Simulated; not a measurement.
# CH9GaSi2 at 11 levels of theory: results, times and hardware

CH9GaSi2 (SMILES [SiH3][CH2][GaH][SiH3]) has 13 atoms, and is taken here as neutral and with spin multiplicity 1. A run at the CCSD(T)/def2-TZVPP level (289 basis functions) finished in 62 s, on 4 threads of an Intel Xeon 6975P-C (Granite Rapids).

Neighbour distances include: Ga–Si 2.42 Å, Ga–C 1.97 Å, Si–C 1.87 Å, Ga–H 1.57 Å. Single points, run with an electronic-structure code. Each one ran with 4 threads of an Intel Xeon 6975P-C (Granite Rapids).

| Method | Basis | Energy (hartree) | Correlation energy (hartree) | HOMO–LUMO gap (eV) | Dipole (D) | Wall time | Notes |
| --- | --- | --- | --- | --- | --- | --- | --- |
| LDA | def2-TZVPP (289 functions) | −2541.57934 | – | 3.55 | – | 1.0 s |  |
| BLYP-D4 | def2-TZVPP (289 functions) | −2547.42151 | – | 3.62 | – | 1.4 s |  |
| B97M-V | def2-TZVPP (289 functions) | −2546.86441 | – | 4.02 | – | 5.5 s |  |
| r²SCAN-D4 | def2-TZVPP (289 functions) | −2547.28662 | – | 4.12 | 1.02 | 3.1 s | also forces |
| CAM-B3LYP-D4 | def2-TZVPP (289 functions) | −2547.48843 | – | 7.69 | – | 3.0 s |  |
| HSE06-D4 | def2-TZVPP (289 functions) | −2546.81436 | – | 4.77 | – | 2.8 s |  |
| PBE0-D4 | def2-TZVPP (289 functions) | −2546.83229 | – | 5.53 | – | 2.5 s |  |
| B2PLYP | def2-TZVPP (289 functions) | −2546.72160 | – | – | – | 4.5 s | 20 frozen orbitals |
| MP2 | def2-QZVPP (556 functions) | −2545.25298 | −0.94577 | – | – | 19 s | 20 frozen orbitals |
| RPA@PBE | def2-TZVPP (289 functions) | −2545.37784 | −1.20431 | – | – | 4.0 s | 20 frozen orbitals |
| CCSD(T) | def2-TZVPP (289 functions) | −2545.00199 | −0.75495 | – | – | 62 s | 20 frozen orbitals |

On like hardware and at like settings, B2PLYP/def2-TZVPP took about 4.5 times as long as LDA/def2-TZVPP, RPA@PBE/def2-TZVPP about 4.0 times and CCSD(T)/def2-TZVPP about 62 times. No ratio to LDA/def2-TZVPP is drawn for r²SCAN-D4/def2-TZVPP or MP2/def2-QZVPP, since the runs differ in settings.

The CCSD(T)/def2-TZVPP run was launched with `dft run in.yaml --threads 4 --pin off --events-out ev --progress --plain --max-ram 10444MiB`.

Each time is the wall time of a single run on a shared host, where other jobs can slow it. The times of the program are those of a development build of December 2026. Unless noted, its times include a search for a lower state from other starts. The results hold for the settings shown, and need not be converged.
